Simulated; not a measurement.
The cost of calculations on MoTe2

The system is a crystal of composition MoTe2. A run at the HSE06 level (3 atoms, 4×4×4 k mesh) took 18 s, on 4 threads of an AMD EPYC 7B13 (Zen 3). Every run below took under five minutes.

Cell: 3 atoms, space group R-3m, edges of 7.352 Å, angles of 27.6°, 25.02 Å³ per atom. Single points with forces and stress, computed with an electronic-structure code. Settings: no spin polarisation.

Method  Basis        k mesh  Gap (eV)  Pressure (GPa)  Largest force (eV/Å)  Wall time  Hardware                          Notes
PBE     PAW, 420 eV  6×6×6   0.02      1.8             0.255                 1.1 s      4 threads, AMD EPYC 7B13 (Zen 3)  also fields on a grid
r²SCAN  PAW, 500 eV  8×8×8   none      1.2             0.028                 13 s       2 threads, Arm Neoverse V1        also bands on a path
HSE06   PAW, 420 eV  4×4×4   0.15      −1.9            0.031                 18 s       4 threads, AMD EPYC 7B13 (Zen 3)  also fields on a grid

No ratio to PBE is drawn for r²SCAN or HSE06, since the runs differ in hardware or settings.

Starting cell: 6 atoms, space group R-3m, edges of 9.430 Å, angles of 26.9°, 25.29 Å³ per atom. Relaxation of cell and atoms, run with an electronic-structure code. Further output: fields on a grid. Settings: plane waves to 500 eV with PAW; a 6×6×6 k mesh; no spin polarisation. r²SCAN+rVV10 took 91 s on 2 threads of an AMD EPYC 7R13 (Zen 3). Result: relaxed volume 26.04 Å³/atom, no gap.

The HSE06 run was launched with:
    dft run input.yaml --threads 4 --pin off --max-ram 3686MiB --backend cpu --events-out ev --progress --plain --runs-dir out

Each time is the wall time of a single run on a host shared with other jobs, which makes it rough. The program was a development build of December 2026, and later builds may differ in speed. Gaps are read on the k mesh, which can miss the band edges. The results hold for the settings shown, and need not be converged.
